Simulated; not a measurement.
# What PBE and CCSD(T) cost for CF2Si

CF2Si has 4 atoms, and is taken here as neutral and with spin multiplicity 1. A run at the CCSD(T)/def2-TZVPP level (135 basis functions) finished in 20 s, on 2 threads of an Arm Neoverse V1. Every run below took under a minute.

Neighbour distances: Si–F 1.60 Å, Si–C 1.73 Å, C–F 1.27 Å. Single points, run with an electronic-structure code. Settings: def2-TZVPP (135 functions). Hardware for each run: 2 threads of an Arm Neoverse V1.
- PBE-D4: 1.2 s; energy −526.91865 hartree
- r²SCAN-D4: 2.7 s; energy −527.15928 hartree
- B3LYP-D4: 1.6 s; energy −527.31197 hartree
- PBE0-D4: 1.5 s; energy −526.92724 hartree, HOMO–LUMO gap 2.83 eV
- ωB97M-V: 6.5 s; energy −527.21141 hartree
- CCSD(T) (8 frozen orbitals): 20 s; energy −526.46194 hartree, correlation energy −0.79493 hartree

At the same numerical settings on the same kind of machine, r²SCAN-D4 took about 2.2 times as long as PBE-D4, ωB97M-V about 5.4 times and CCSD(T) about 17 times.

The CCSD(T) run was launched with `dft run in.yaml --threads 2 --pin off --events-out ev --progress --plain --max-ram 4352MiB`.

Times are wall-clock times, each measured once on a host shared with other jobs, which makes it rough. The times of the program are those of a development build of December 2026. Unless noted, its times include a search for a lower state from other starts. Results belong to these settings; their convergence is not shown here.
